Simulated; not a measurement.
The cost of calculations on Al3H

Al3H has 4 atoms, and is taken here with a charge of +1 and with spin multiplicity 4, which need not be its ground state. A run at the CCSDT(Q)/cc-pVTZ level (116 basis functions) took 46 s, on one NVIDIA H100 GPU and 2 threads of an AMD EPYC 7R13 (Zen 3). Every run below took under a minute.

Neighbour distances: Al–Al 2.59 Å, Al–H 1.87 Å. Single points, computed with an electronic-structure code.

Method           Basis                      Energy (hartree)  Correlation energy (hartree)  Wall time  Hardware                                            Notes
PBE              cc-pVTZ (116 functions)    −727.14307        –                             12 s       1 × NVIDIA H100 + 2 threads, AMD EPYC 7R13 (Zen 3)  unrestricted
r²SCAN           cc-pVTZ (116 functions)    −727.46406        –                             8.0 s      1 × NVIDIA H100 + 2 threads, AMD EPYC 7R13 (Zen 3)  unrestricted
HF               cc-pVTZ (116 functions)    −726.02228        –                             18 s       1 thread, AMD EPYC 7R13 (Zen 3)                     unrestricted
B3LYP            cc-pVTZ (116 functions)    −727.59857        –                             14 s       1 × NVIDIA H100 + 2 threads, AMD EPYC 7R13 (Zen 3)  unrestricted
PBE0             cc-pVTZ (116 functions)    −727.20319        –                             7.0 s      1 × NVIDIA H100 + 2 threads, AMD EPYC 7R13 (Zen 3)  unrestricted
ωB97M-V          cc-pVTZ (116 functions)    −727.48127        –                             14 s       1 × NVIDIA H100 + 2 threads, AMD EPYC 7R13 (Zen 3)  unrestricted
B2PLYP           cc-pVTZ (116 functions)    −727.18708        –                             13 s       1 × NVIDIA H100 + 2 threads, AMD EPYC 7R13 (Zen 3)  15 frozen orbitals; unrestricted
RPA@PBE          cc-pVTZ (116 functions)    −726.35253        −0.36261                      20 s       1 × NVIDIA H100 + 2 threads, AMD EPYC 7R13 (Zen 3)  15 frozen orbitals; unrestricted
SC-NEVPT2(9,11)  cc-pVDZ (59 functions)     −726.15165        –                             49 s       1 thread, Arm Neoverse N1                           frozen core; restricted open-shell
CCSD(T)          def2-mTZVP (69 functions)  −726.14578        −0.15876                      5.5 s      1 thread, Arm Neoverse N1                           15 frozen orbitals; restricted open-shell
CCSDT(Q)         cc-pVTZ (116 functions)    −726.23015        −0.21410                      46 s       1 × NVIDIA H100 + 2 threads, AMD EPYC 7R13 (Zen 3)  15 frozen orbitals; restricted open-shell

No ratio to PBE/cc-pVTZ is drawn for the higher levels, because of different hardware or settings or searches for a lower state. The T1 diagnostic reaches 0.051, so coupled cluster is less dependable here than usual. A busy host probably lengthened several of these runs.

The CCSDT(Q)/cc-pVTZ run was launched with:
    dft run in.yaml --threads 2 --pin off --events-out ev --progress --plain --max-ram 24576MiB --backend cuda --devices 0, --max-vram 18GiB

Each time is the wall time of a single run on a shared host, where other jobs can slow it. Other jobs may have used the GPU too. The times of the program are those of a development build of December 2026. Unless noted, its times include a search for a lower state from other starts. Results belong to these settings; their convergence is not shown here.
